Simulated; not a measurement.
# How long does CCSD(T) take for SiH2O2F?

SiH2O2F has 6 atoms, and is taken here with a charge of −1 and with spin multiplicity 1. A run at the CCSD(T)/def2-TZVPPD level (202 basis functions) finished in 82 s, on 2 threads of an Arm Neoverse V2. Every run below took under five minutes.

Neighbour distances: Si–O 1.55 to 1.70 Å, F–H 0.98 Å, O–H 0.97 Å. No bond of normal length joins SiHO2 and HF, which come within 2.20 Å. Single points, computed with an electronic-structure code. Settings: def2-TZVPPD (202 functions). Each one ran with 2 threads of an Arm Neoverse V2.
- PBE-D4: 1.6 s; energy −540.86129 hartree
- r²SCAN-D4: 3.6 s; energy −541.10696 hartree
- B3LYP-D4: 3.0 s; energy −541.28131 hartree
- PBE0-D4: 2.7 s; energy −540.87113 hartree, HOMO–LUMO gap 5.32 eV
- ωB97M-V: 8.5 s; energy −541.16596 hartree
- CCSD(T) (8 frozen orbitals): 82 s; energy −540.40732 hartree, correlation energy −0.92660 hartree

At the same numerical settings on the same kind of machine, r²SCAN-D4 took about 2.2 times as long as PBE-D4, ωB97M-V about 5.3 times and CCSD(T) about 51 times.

The CCSD(T) run was launched with `dft run in.yaml --threads 2 --pin off --events-out ev --progress --plain --max-ram 4352MiB`.

Times are wall-clock times, each measured once on a shared host, where other jobs can slow it. The program was a development build of December 2026, and later builds may differ in speed. Unless noted, its times include a search for a lower state from other starts. Results belong to these settings; their convergence is not shown here.
